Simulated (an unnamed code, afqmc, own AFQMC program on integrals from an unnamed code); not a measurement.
# What PBE cost for YOCl

YOCl has 3 atoms, and is taken here with a charge of +1 and with spin multiplicity 2.

Neighbour distances: Y–Cl 2.43 Å, Y–O 2.05 Å. Single points, computed with the unnamed code. Settings: unrestricted; core potential.

| Method | Basis | Energy (hartree) | Correlation energy (hartree) | Wall time | Hardware | Notes |
| --- | --- | --- | --- | --- | --- | --- |
| PBE | def2-TZVP (108 functions) | −573.31428 | – | 23 s | 1 thread, AMD EPYC 7R13 (Zen 3) |  |
| r²SCAN | def2-TZVP (108 functions) | −573.52808 | – | 34 s | 1 thread, AMD EPYC 7R13 (Zen 3) |  |
| B3LYP | def2-TZVP (108 functions) | −573.59991 | – | 22 s | 1 thread, AMD EPYC 7R13 (Zen 3) |  |
| PBE0 | def2-TZVP (108 functions) | −573.33093 | – | 16 s | 1 thread, AMD EPYC 7R13 (Zen 3) |  |
| ωB97M-V | def2-TZVP (108 functions) | −573.45642 | – | 37 s | 1 thread, AMD EPYC 7R13 (Zen 3) |  |
| B2PLYP | def2-TZVP (108 functions) | −573.26003 | – | 28 s | 1 thread, AMD EPYC 7R13 (Zen 3) | 10 frozen orbitals |
| CCSD(T) | def2-TZVPP (129 functions) | −572.60817 | −0.46323 | 44 s | 1 × NVIDIA H100 + 1 thread, AMD EPYC 7R13 (Zen 3) | 10 frozen orbitals |
| CCSD(T) | def2-QZVPP (208 functions) | −572.66655 | −0.50186 | 61 s | 1 × NVIDIA H100 + 1 thread, AMD EPYC 7R13 (Zen 3) | 10 frozen orbitals |
| CCSDT(Q) | def2-SVP (63 functions) | −572.23119 | −0.34799 | 61 s | 1 × NVIDIA H100 + 1 thread, AMD EPYC 7R13 (Zen 3) | 10 frozen orbitals |

No ratio to PBE/def2-TZVP is drawn for the higher levels, because of different hardware or settings or searches for a lower state.

The geometry is the same as above. Single point, run with afqmc (an in-house AFQMC program). Settings: def2-TZVP (108 functions); unrestricted; 15 correlated electrons; integrals made beforehand. AFQMC/CISD (phaseless, with the CISD trial state; statistical error 0.41 millihartree) result: energy −572.60169 hartree.

The AFQMC/CISD/def2-TZVP run was launched with `afqmc ham --method phaseless --trial cisd --walkers 900 --populations 20 --least-time 60 --time-step 0.005 --steps-per-block 50 --equilibration-blocks 40 --max-blocks 4000 --target-error 0.00023 --factor-cut 1e-05 --start spin_pure --seed 2585 --release-times 0.24,0.6,1.2,1.8,2.6 --release-step 0.04 --release-every 4 --taylor-order 6`.

Each time is the wall time of a single run on a host shared with other jobs, which makes it rough. Other jobs may have used the GPU too. The unnamed code was a development build of December 2026, and later builds may differ in speed. Unless noted, its times include a search for a lower state from other starts. Results belong to these settings; their convergence is not shown here.
